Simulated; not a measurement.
# Timings for C2H6Si2: revPBE and B3LYP

C2H6Si2 (SMILES C[Si]#[Si]C) has 10 atoms, and is taken here as neutral and with spin multiplicity 1. A geometry optimisation at the B3LYP-D4/def2-SVP level (94 basis functions) finished in 19 s, on 2 threads of an Arm Neoverse V1. Every run below took under five minutes.

Neighbour distances at the start: Si–Si 2.17 Å, Si–C 1.94 to 1.95 Å, C–H 1.09 Å. Geometry optimisations, run with an electronic-structure code.
- revPBE-D4 (6-31G*, 80 functions): 73 s on 1 thread of an Arm Neoverse V2; energy −658.56926 hartree, dipole 0.04 D
- B3LYP-D4 (def2-SVP, 94 functions): 19 s on 2 threads of an Arm Neoverse V1; energy −658.52464 hartree, dipole 0.06 D

No cost ratio is given, since the runs differ in hardware and settings.

The B3LYP-D4/def2-SVP run was launched with `dft run input.yaml --threads 2 --pin off --max-ram 3072MiB --backend cpu --events-out ev --progress --plain --runs-dir out`.

Times are wall-clock times, each measured once on a host shared with other jobs, which makes it rough. The times of the program are those of a development build of December 2026. Unless noted, its times include a search for a lower state from other starts. The results hold for the settings shown, and need not be converged.
